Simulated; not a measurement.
# The cost of calculations on C2H2ClFNa

C2H2ClFNa has 7 atoms, and is taken here as neutral and with spin multiplicity 2. A run at the r²SCAN-D4/def2-SVP level (85 basis functions) finished in 6.9 s, on 1 thread of an Arm Neoverse V2.

Neighbour distances include: Na–Cl 2.61 Å, C–Cl 1.74 Å, Na–F 2.77 Å, Na–C 2.50 to 2.56 Å. Single points, computed with an electronic-structure code. Settings: unrestricted. Each one ran with 1 thread of an Arm Neoverse V2.
- r²SCAN-D4 (def2-SVP, 85 functions; no search from other starts): 6.9 s; energy −799.21239 hartree
- HF (STO-3G, 35 functions): 0.28 s; energy −788.36270 hartree

No cost ratio is given, since the runs differ in settings.

The r²SCAN-D4/def2-SVP run was launched with `dft run input.yaml --threads 1 --pin off --max-ram 2610MiB --events-out events.jsonl --progress --plain --runs-dir runs`.

Times are wall-clock times, each measured once on a shared host, where other jobs can slow it. The program was a development build of December 2026, and later builds may differ in speed. Unless noted, its times include a search for a lower state from other starts. Results belong to these settings; their convergence is not shown here.
